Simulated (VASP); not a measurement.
CdSnTe2 at 3 levels of theory: results, times and hardware

The system is a crystal of composition CdSnTe2. A run at the r²SCAN level (4 atoms, 6×6×6 k mesh) needed 32 min in VASP, with 1 MPI rank on an AMD EPYC 7R43 (Zen 3).

Cell: 4 atoms, space group R-3m, edges of 7.564 Å, angles of 34.5°, 30.94 Å³ per atom. Single points with forces and stress, run with VASP 6.6.1. Settings: no spin polarisation.

Method  Basis                       k mesh    Gap (eV)  Pressure (GPa)  Largest force (eV/Å)  Wall time  Hardware                           Notes
LDA     PAW (Cd, Sn_d, Te), 500 eV  12×12×12  none      −4.2            0.032                 14 min     1 MPI rank, AMD EPYC (Zen 5)
PBEsol  PAW (Cd, Sn_d, Te), 500 eV  6×6×6     none      −2.8            0.015                 2.8 min    1 MPI rank, AMD EPYC (Zen 5)       also fields on a grid
r²SCAN  PAW (Cd, Sn_d, Te), 550 eV  6×6×6     none      −1.0            0.001                 32 min     1 MPI rank, AMD EPYC 7R43 (Zen 3)  also fields on a grid

No ratio to LDA is drawn for r²SCAN, since the runs differ in hardware and settings. The time of r²SCAN includes a first step with PBE, which took 5.4 min.

Each step of the r²SCAN run was launched with:
    mpirun -np 1 vasp_std > vasp.out

Times are wall-clock times, each measured once on a shared host, where other jobs can slow it. Results belong to these settings; their convergence is not shown here.
